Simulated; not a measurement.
# What MP2 and CCSD(T) cost for C3H9BrGe

C3H9BrGe (SMILES C[CH2][GeH]([CH3])[Br]) has 14 atoms, and is taken here as neutral and with spin multiplicity 3, which need not be its ground state. A run at the CCSD(T)/def2-SVP level (151 basis functions) finished in 3.7 min, on 4 threads of an Arm Neoverse V1. Every run below took under five minutes.

Neighbour distances include: Ge–Br 2.63 Å, Ge–C 1.99 to 2.33 Å, C–C 1.49 Å, Ge–H 1.63 Å. Single points, run with an electronic-structure code. Settings: unrestricted. Each one ran with 4 threads of an Arm Neoverse V1.

| Method | Basis | Energy (hartree) | Correlation energy (hartree) | Wall time | Notes |
| --- | --- | --- | --- | --- | --- |
| MP2 | def2-TZVPP (315 functions) | −4767.63918 | −1.04127 | 29 s | 21 frozen orbitals |
| CCSD(T) | def2-SVP (151 functions) | −4766.84267 | −0.95834 | 3.7 min | 21 frozen orbitals |

No cost ratio is given, since the runs differ in settings.

The CCSD(T)/def2-SVP run was launched with `dft run input.yaml --threads 4 --pin off --max-ram 7830MiB --events-out events.jsonl --progress --plain --runs-dir runs`.

Each time is the wall time of a single run on a shared host, where other jobs can slow it. The times of the program are those of a development build of December 2026. Unless noted, its times include a search for a lower state from other starts. The results hold for the settings shown, and need not be converged.
